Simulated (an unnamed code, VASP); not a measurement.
# Mg2CdS3: PBEsol and r²SCAN

The system is a crystal of composition Mg2CdS3. A relaxation of cell and atoms at the r²SCAN+rVV10 level (6 atoms, 4×4×4 k mesh) took 26 s in the unnamed code, on 2 threads of an Arm Neoverse V2.

Starting cell: 6 atoms, space group R-3m, edges of 5.436 Å, angles of 82.7°, 26.18 Å³ per atom. Relaxation of cell and atoms, run with the unnamed code. Settings: plane waves to 500 eV with PAW; a 4×4×4 k mesh; no spin polarisation. r²SCAN+rVV10 took 26 s on 2 threads of an Arm Neoverse V2. Result: relaxed volume 26.58 Å³/atom, gap 0.20 eV.

Starting cell: 6 atoms, space group R-3m, edges of 5.849 Å, angles of 60.8°, 24.02 Å³ per atom. Relaxation of cell and atoms, computed with VASP 6.6.1. Settings: plane waves to 600 eV with PAW (Cd, Mg, S); a 4×4×4 k mesh; no spin polarisation; PBEsol. Result: relaxed volume 26.30 Å³/atom, no gap.

The r²SCAN+rVV10 run was launched with `dft run input.yaml --threads 2 --pin off --max-ram 2211MiB --backend cpu --events-out ev --progress --plain --runs-dir out`.

Times are wall-clock times, each measured once on a host shared with other jobs, which makes it rough. The unnamed code was a development build of December 2026, and later builds may differ in speed. Gaps are read on the k mesh, which can miss the band edges. The results hold for the settings shown, and need not be converged.
